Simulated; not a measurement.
# What LDA and CCSD(T) cost for C3H6GaN

C3H6GaN (SMILES C=C=[C](N)[GaH2]) has 11 atoms, and is taken here as neutral and with spin multiplicity 1. A run at the CCSD(T)/def2-TZVPP level (256 basis functions) took 58 s, on 4 threads of an AMD EPYC 9R45 (Zen 5).

Neighbour distances include: Ga–C 1.96 Å, C–N 1.40 Å, C–C 1.30 to 1.31 Å, Ga–H 1.56 to 1.57 Å. Single points, computed with an electronic-structure code. Each run used 4 threads of an AMD EPYC 9R45 (Zen 5).

| Method | Basis | Energy (hartree) | Correlation energy (hartree) | HOMO–LUMO gap (eV) | Dipole (D) | Wall time | Notes |
| --- | --- | --- | --- | --- | --- | --- | --- |
| LDA | def2-TZVPP (256 functions) | −2092.94640 | – | 2.54 | – | 0.55 s |  |
| revPBE-D4 | def2-TZVPP (256 functions) | −2097.35987 | – | 2.69 | – | 0.80 s |  |
| B97M-V | def2-TZVPP (256 functions) | −2097.15018 | – | 2.95 | – | 2.6 s |  |
| r²SCAN-D4 | def2-TZVPP (256 functions) | −2097.40940 | – | 3.05 | 1.36 | 1.6 s | also forces |
| HSE06-D4 | def2-TZVPP (256 functions) | −2097.05345 | – | 3.77 | – | 1.3 s |  |
| PBE0-D4 | def2-TZVPP (256 functions) | −2097.06413 | – | 4.53 | – | 1.2 s |  |
| r²SCAN0-D4 | def2-TZVPP (256 functions) | −2097.35941 | – | 4.79 | – | 1.7 s |  |
| PBE-QIDH | def2-TZVPP (256 functions) | −2096.68734 | – | – | – | 2.2 s | 13 frozen orbitals |
| MP2 | def2-QZVPP (497 functions) | −2096.03193 | −1.20667 | – | – | 9.0 s | 13 frozen orbitals |
| RPA@PBE | def2-TZVPP (256 functions) | −2096.17630 | −1.47076 | – | – | 2.1 s | 13 frozen orbitals |
| CCSD(T) | def2-TZVPP (256 functions) | −2095.76174 | −0.98470 | – | – | 58 s | 13 frozen orbitals |

With matching settings and hardware, PBE-QIDH/def2-TZVPP took about 0.85 times as long as B97M-V/def2-TZVPP, RPA@PBE/def2-TZVPP about 0.81 times and CCSD(T)/def2-TZVPP about 22 times. A ratio under one can come from fewer iterations or a quieter host. No ratio to B97M-V/def2-TZVPP is drawn for MP2/def2-QZVPP, since the runs differ in settings.

The CCSD(T)/def2-TZVPP run was launched with `dft run in.yaml --threads 4 --pin off --events-out ev --progress --plain --max-ram 10444MiB`.

Each time is the wall time of a single run on a shared host, where other jobs can slow it. The times of the program are those of a development build of December 2026. Unless noted, its times include a search for a lower state from other starts. Results belong to these settings; their convergence is not shown here.
